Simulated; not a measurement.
The cost of calculations on C5H7FN2Si

C5H7FN2Si (SMILES CC=N[SiH](F)C=CC#N) has 16 atoms, and is taken here as neutral and with spin multiplicity 1. A run at the CCSD(T)/def2-SVP level (165 basis functions) took 72 s, on 4 threads of an Arm Neoverse V1. Every run below took under five minutes.

Neighbour distances include: Si–F 1.64 Å, Si–N 1.71 Å, Si–C 1.88 Å, C–N 1.16 to 1.27 Å. Single points, run with an electronic-structure code. Each run used 4 threads of an Arm Neoverse V1.

Method   Basis                       Energy (hartree)  Correlation energy (hartree)  Wall time  Notes
MP2      def2-TZVPP (388 functions)  −692.45703        −1.54233                      17 s       13 frozen orbitals
CCSD(T)  def2-SVP (165 functions)    −691.68322        −1.35047                      72 s       13 frozen orbitals

No cost ratio is given, since the runs differ in settings.

Another geometry was used too. Neighbour distances include: Si–F 1.61 Å, Si–N 1.70 Å, Si–C 1.89 Å, C–N 1.15 to 1.25 Å. Single point, run with an electronic-structure code. Settings: def2-SVP (165 functions); no search from other starts. r²SCAN-D4 took 2.4 s on 4 threads of an Arm Neoverse V1. Result: energy −692.96790 hartree.

The CCSD(T)/def2-SVP run was launched with:
    dft run input.yaml --threads 4 --pin off --max-ram 7830MiB --events-out events.jsonl --progress --plain --runs-dir runs

Each time is the wall time of a single run on a host shared with other jobs, which makes it rough. The program was a development build of December 2026, and later builds may differ in speed. Unless noted, its times include a search for a lower state from other starts. The results hold for the settings shown, and need not be converged.
